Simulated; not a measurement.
# Timings for AlBN2H4: HF and r²SCAN

AlBN2H4 has 8 atoms, and is taken here as neutral and with spin multiplicity 1. A run at the r²SCAN-D4/def2-SVP level (80 basis functions) took 4.2 s, on 1 thread of an Intel Xeon at 2.5 GHz (Skylake/Cascade Lake). Every run below took under ten seconds.

Neighbour distances: Al–N 1.80 Å, B–N 1.24 Å, N–H 0.99 to 1.02 Å, B–H 1.14 Å. No bond of normal length joins AlNH2 and BNH2, which come within 2.37 Å. Single points, run with an electronic-structure code. Each one ran with 1 thread of an Intel Xeon at 2.5 GHz (Skylake/Cascade Lake).

| Method | Basis | Energy (hartree) | Wall time | Notes |
| --- | --- | --- | --- | --- |
| r²SCAN-D4 | def2-SVP (80 functions) | −378.89553 | 4.2 s | no search from other starts |
| HF | STO-3G (28 functions) | −373.13529 | 0.71 s |  |

No ratio is drawn from the two times, since the runs differ in settings.

The r²SCAN-D4/def2-SVP run was launched with `dft run input.yaml --threads 1 --pin off --max-ram 2610MiB --events-out events.jsonl --progress --plain --runs-dir runs`.

Times are wall-clock times, each measured once on a host shared with other jobs, which makes it rough. The times of the program are those of a development build of December 2026. Unless noted, its times include a search for a lower state from other starts. Results belong to these settings; their convergence is not shown here.
